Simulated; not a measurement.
# LiAg6: results and run times by method

LiAg6 has 7 atoms, and is taken here with a charge of +1 and with spin multiplicity 1. A run at the RPA@PBE/def2-TZVP level (254 basis functions) took 30 s, on 4 threads of an Arm Neoverse V1, building on an earlier run. Every run below took under a minute.

Neighbour distances: Ag–Ag 2.63 to 2.91 Å, Li–Ag 2.90 to 2.97 Å. Single points, run with an electronic-structure code. Settings: def2-TZVP (254 functions); no search from other starts; core potential; started from an earlier run. Each run used 4 threads of an Arm Neoverse V1.

| Method | Energy (hartree) | Correlation energy (hartree) | HOMO–LUMO gap (eV) | Wall time | Notes |
| --- | --- | --- | --- | --- | --- |
| BLYP-D4 | −889.29658 | – | 0.73 | 8.5 s |  |
| PBE-D4 | −889.54517 | – | 0.81 | 7.5 s | also forces |
| r²SCAN-D4 | −889.77221 | – | 0.95 | 17 s |  |
| BHLYP-D4 | −888.87428 | – | 3.18 | 17 s |  |
| PBE0-D4 | −889.41746 | – | 2.07 | 17 s |  |
| r²SCAN0-D4 | −889.51340 | – | 2.17 | 23 s |  |
| MP2 | −887.09558 | −3.02976 | – | 16 s | no frozen orbitals |
| RPA@PBE | −887.82566 | −3.90434 | – | 30 s | no frozen orbitals |

No ratio to PBE-D4 is drawn for the higher levels, since the runs differ in settings.

The RPA@PBE run was launched with `dft run in.yaml --threads 4 --pin off --events-out ev --progress --plain --max-ram 4787MiB`.

Each time is the wall time of a single run on a host shared with other jobs, which makes it rough. The times of the program are those of a development build of December 2026. The results hold for the settings shown, and need not be converged.
